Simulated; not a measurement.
# C8F12Mo2O8: results and run times by method

C8F12Mo2O8 has 30 atoms, and is taken here with a charge of +1 and with spin multiplicity 2. A run at the PBE0-D4/def2-TZVP level (948 basis functions) needed 29 s, on one NVIDIA H100 GPU and 2 threads of an AMD EPYC 7R13 (Zen 3). Every run below took under five minutes.

Neighbour distances include: Mo–Mo 2.11 Å, Mo–O 2.09 Å, C–F 1.34 to 1.35 Å, C–O 1.28 Å. Single points, computed with an electronic-structure code. Settings: def2-TZVP (948 functions); unrestricted; no search from other starts; density fitting; core potential. Hardware for each run: one NVIDIA H100 GPU and 2 threads of an AMD EPYC 7R13 (Zen 3).
- PBE-D4 (started from an earlier run): 84 s; energy −2240.26086 hartree
- B97M-V (started from an earlier run): 27 s; energy −2241.60844 hartree
- PBE0-D4: 29 s; energy −2240.07893 hartree

No ratio to PBE-D4 is drawn for B97M-V or PBE0-D4, because of different settings or a start from an earlier run.

The PBE0-D4 run was launched with `dft run in.yaml --threads 2 --pin off --events-out ev --progress --plain --max-ram 32768MiB --backend cuda --devices 0, --max-vram 18GiB`.

Times are wall-clock times, each measured once on a host shared with other jobs, which makes it rough. Other jobs may have used the GPU too. The times of the program are those of a development build of December 2026. The results hold for the settings shown, and need not be converged.
